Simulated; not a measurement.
RhI: results and run times by method

The system is a crystal of composition RhI. A relaxation of cell and atoms at the r²SCAN level (4 atoms, 12×12×8 k mesh) took 67 s, on 1 thread of an Intel Xeon Platinum 8488C (Sapphire Rapids). Every run below took under five minutes.

Starting cell: 4 atoms, space group P6_3/mmc, edges of 4.142, 4.142 and 5.832 Å, angles of 90°, 90° and 120°, 21.66 Å³ per atom. Relaxation of cell and atoms, computed with an electronic-structure code. Settings: plane waves to 500 eV with PAW; a 12×12×8 k mesh; no spin polarisation. r²SCAN took 67 s on 1 thread of an Intel Xeon Platinum 8488C (Sapphire Rapids). Result: relaxed volume 21.69 Å³/atom, no gap.

Starting cell: 4 atoms, space group P6_3/mmc, edges of 4.017, 4.017 and 5.617 Å, angles of 90°, 90° and 120°, 19.62 Å³ per atom. Relaxation of cell and atoms, computed with an electronic-structure code. Settings: plane waves to 420 eV with PAW; a 12×12×8 k mesh; no spin polarisation. PBEsol took 35 s on 1 thread of an Intel Xeon 6975P-C (Granite Rapids). Result: relaxed volume 20.80 Å³/atom, no gap.

The r²SCAN run was launched with:
    dft run input.yaml --threads 1 --pin off --max-ram 2560MiB --backend cpu --events-out ev --progress --plain --runs-dir out

Times are wall-clock times, each measured once on a host shared with other jobs, which makes it rough. The program was a development build of December 2026, and later builds may differ in speed. The results hold for the settings shown, and need not be converged.
